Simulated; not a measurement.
# InN6H18: results and run times by method

InN6H18 has 25 atoms, and is taken here with a charge of +3 and with spin multiplicity 1. A run at the RPA@PBE/def2-TZVP level (344 basis functions) took 36 s, on 4 threads of an Intel Xeon at 2.5 GHz, building on an earlier run. Every run below took under a minute.

Neighbour distances: In–N 2.34 Å, N–H 1.03 Å. Single points, run with an electronic-structure code. Settings: no search from other starts. Each one ran with 4 threads of an Intel Xeon at 2.5 GHz.

| Method | Basis | Energy (hartree) | Correlation energy (hartree) | HOMO–LUMO gap (eV) | Wall time | Notes |
| --- | --- | --- | --- | --- | --- | --- |
| PBE-D4 | def2-TZVP (344 functions) | −528.33014 | – | 5.96 | 13 s | core potential; started from an earlier run; also forces |
| r²SCAN-D4 | def2-TZVP (344 functions) | −528.62710 | – | 6.64 | 15 s | core potential; started from an earlier run |
| HF | STO-3G (75 functions) | −6015.31511 | – | 19.41 | 2.1 s |  |
| PBE0-D4 | def2-TZVP (344 functions) | −528.36084 | – | 8.44 | 19 s | core potential; started from an earlier run |
| r²SCANh-D4 | def2-TZVP (344 functions) | −528.59510 | – | 7.55 | 21 s | core potential; started from an earlier run |
| ωB97X-V | def2-TZVP (344 functions) | −528.61511 | – | 13.05 | 39 s | core potential; started from an earlier run |
| B2PLYP | def2-TZVP (344 functions) | −528.23511 | – | – | 32 s | 10 frozen orbitals; core potential; started from an earlier run |
| MP2 | def2-TZVP (344 functions) | −527.29997 | −1.59223 | – | 26 s | 10 frozen orbitals; core potential; started from an earlier run |
| RPA@PBE | def2-TZVP (344 functions) | −528.14665 | −2.52475 | – | 36 s | 10 frozen orbitals; core potential; started from an earlier run |

No ratio to PBE-D4/def2-TZVP is drawn for the higher levels, since the runs differ in settings.

The RPA@PBE/def2-TZVP run was launched with `dft run in.yaml --threads 4 --pin off --events-out ev --progress --plain --max-ram 4787MiB`.

Each time is the wall time of a single run on a shared host, where other jobs can slow it. The times of the program are those of a development build of December 2026. The results hold for the settings shown, and need not be converged.
